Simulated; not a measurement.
# Ge2H3Br: results and run times by method

Ge2H3Br has 6 atoms, and is taken here as neutral and with spin multiplicity 1. A run at the r²SCAN-D4/def2-SVP level (111 basis functions) finished in 2.5 s, on 2 threads of an Intel Xeon Platinum 8259CL (Cascade Lake).

Neighbour distances: Ge–Br 2.32 Å, Ge–H 1.60 to 1.86 Å. No bond of normal length joins GeBr and GeH3, which come within 1.95 Å. Single points, run with an electronic-structure code. Each run used 2 threads of an Intel Xeon Platinum 8259CL (Cascade Lake).
- r²SCAN-D4 (def2-SVP, 111 functions; no search from other starts): 2.5 s; energy −6729.10559 hartree, HOMO–LUMO gap 2.63 eV
- HF (STO-3G, 57 functions): 0.79 s; energy −6649.81567 hartree

No ratio is drawn from the two times, since the runs differ in settings.

The r²SCAN-D4/def2-SVP run was launched with `dft run input.yaml --threads 2 --pin off --max-ram 4350MiB --events-out events.jsonl --progress --plain --runs-dir runs`.

Times are wall-clock times, each measured once on a host shared with other jobs, which makes it rough. The times of the program are those of a development build of December 2026. Unless noted, its times include a search for a lower state from other starts. The results hold for the settings shown, and need not be converged.
